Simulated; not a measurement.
# The cost of calculations on C2H5FGa2

C2H5FGa2 has 10 atoms, and is taken here with a charge of +1 and with spin multiplicity 2. A run at the CCSD(T)/def2-TZVPP level (259 basis functions) needed 21 s, on one NVIDIA H100 GPU and 2 threads of an AMD EPYC 7R13 (Zen 3). Every run below took under five minutes.

Neighbour distances include: Ga–F 1.77 Å, Ga–C 1.94 to 1.96 Å, C–C 1.34 Å, Ga–H 1.56 to 1.57 Å. Single points, computed with an electronic-structure code. Settings: unrestricted.

| Method | Basis | Energy (hartree) | Correlation energy (hartree) | Wall time | Hardware | Notes |
| --- | --- | --- | --- | --- | --- | --- |
| PBE-D4 | def2-TZVPP (259 functions) | −4027.72110 | – | 16 s | 2 threads, AMD EPYC 7R13 (Zen 3) |  |
| r²SCAN-D4 | def2-TZVPP (259 functions) | −4028.39230 | – | 27 s | 2 threads, AMD EPYC 7R13 (Zen 3) |  |
| B3LYP-D4 | def2-TZVPP (259 functions) | −4028.61580 | – | 18 s | 2 threads, AMD EPYC 7R13 (Zen 3) |  |
| PBE0-D4 | def2-TZVPP (259 functions) | −4027.79861 | – | 25 s | 2 threads, AMD EPYC 7R13 (Zen 3) |  |
| ωB97M-V | def2-TZVPP (259 functions) | −4028.21470 | – | 64 s | 2 threads, AMD EPYC 7R13 (Zen 3) |  |
| B2PLYP | def2-TZVPP (259 functions) | −4027.63798 | – | 57 s | 2 threads, AMD EPYC 7R13 (Zen 3) | 21 frozen orbitals |
| MP2 | def2-QZVPP (499 functions) | −4025.94613 | −1.51827 | 14 s | 1 × NVIDIA H100 + 2 threads, AMD EPYC 7R13 (Zen 3) | 21 frozen orbitals |
| CCSD(T) | def2-TZVPP (259 functions) | −4025.39112 | −1.05340 | 21 s | 1 × NVIDIA H100 + 2 threads, AMD EPYC 7R13 (Zen 3) | 21 frozen orbitals |

No ratio to PBE-D4/def2-TZVPP is drawn for the higher levels, because of different hardware or settings or searches for a lower state.

The CCSD(T)/def2-TZVPP run was launched with `dft run in.yaml --threads 2 --pin off --events-out ev --progress --plain --max-ram 32768MiB --backend cuda --devices 0, --max-vram 18GiB`.

Each time is the wall time of a single run on a shared host, where other jobs can slow it. Other jobs may have used the GPU too. The program was a development build of December 2026, and later builds may differ in speed. Unless noted, its times include a search for a lower state from other starts. The results hold for the settings shown, and need not be converged.
